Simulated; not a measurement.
# Timings for C3H11AsSi: PBE, CCSD(T) and more

C3H11AsSi has 16 atoms, and is taken here with a charge of +1 and with spin multiplicity 2. A run at the CCSD(T)/def2-SVP level (147 basis functions) took 2.7 s, on one NVIDIA H100 GPU and 2 threads of an AMD EPYC 7R13 (Zen 3), building on an earlier run. Every run below took under five minutes.

Neighbour distances: Si–As 2.40 Å, Si–C 1.89 Å, As–H 1.54 Å, C–H 1.11 Å. Single points, computed with an electronic-structure code. Settings: unrestricted.

| Method | Basis | Energy (hartree) | Correlation energy (hartree) | Wall time | Hardware | Notes |
| --- | --- | --- | --- | --- | --- | --- |
| PBE-D4 | def2-TZVP (244 functions) | −2645.42663 | – | 8.6 s | 2 threads, AMD EPYC 7R13 (Zen 3) | no search from other starts; started from an earlier run |
| BHLYP-D4 | def2-TZVP (244 functions) | −2645.99129 | – | 17 s | 2 threads, AMD EPYC 7R13 (Zen 3) | no search from other starts; started from an earlier run |
| PBE0-D4 | def2-TZVP (244 functions) | −2645.54179 | – | 18 s | 2 threads, AMD EPYC 7R13 (Zen 3) | no search from other starts |
| ωB97M-V | aug-cc-pVDZ (231 functions) | −2645.76082 | – | 2.2 min | 2 threads, AMD EPYC 7R13 (Zen 3) | density fitting |
| CCSD(T) | def2-SVP (147 functions) | −2643.27248 | −0.85187 | 2.7 s | 1 × NVIDIA H100 + 2 threads, AMD EPYC 7R13 (Zen 3) | 17 frozen orbitals; no search from other starts; started from an earlier run |

No ratio to PBE-D4/def2-TZVP is drawn for the higher levels, because of different hardware or settings or a start from an earlier run.

The CCSD(T)/def2-SVP run was launched with `dft run in.yaml --threads 2 --pin off --events-out ev --progress --plain --max-ram 31744MiB --backend cuda --devices 0, --max-vram 18GiB`.

Times are wall-clock times, each measured once on a host shared with other jobs, which makes it rough. Other jobs may have used the GPU too. The program was a development build of December 2026, and later builds may differ in speed. Unless noted, its times include a search for a lower state from other starts. Results belong to these settings; their convergence is not shown here.
